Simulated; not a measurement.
# Timings for Si53F: r²SCAN and HSE06

The system is a supercell of composition Si53F. A run at the HSE06 level (54 atoms, 1×1×1 shifted k mesh) needed 12 min, on 8 threads of an Arm Neoverse V2, building on an earlier run.

Cell: 54 atoms, edges of 11.603 Å, angles of 60°, 20.46 Å³ per atom. Single points with forces, run with an electronic-structure code. Settings: spin-polarised; total moment held. Each run used 8 threads of an Arm Neoverse V2.
- r²SCAN (plane waves to 500 eV with PAW (an earlier set); 2×2×2 shifted mesh): 4.1 min; gap 0.19 eV, largest force 0.571 eV/Å, net moment 1.00 μB
- HSE06 (plane waves to 420 eV with PAW (an earlier set); 1×1×1 shifted mesh; started from an earlier run; also populations, field gradients and analysis of states): 12 min; gap 0.80 eV, largest force 0.548 eV/Å, net moment 1.00 μB

No cost ratio is given, since the runs differ in settings. At one k point in this cell, the results of HSE06 may be off. The forces show that the atoms are well away from equilibrium.

The HSE06 run was launched with `dft run input.yaml --threads 8 --pin off --max-ram 18841MiB --backend cpu --events-out ev --progress --plain --runs-dir out`.

Each time is the wall time of a single run on a shared host, where other jobs can slow it. The times of the program are those of a development build of December 2026. With spin, its times can include a search for a lower state. Gaps lie between the cell's highest filled and lowest empty level on the k mesh. The results hold for the settings shown, and need not be converged.
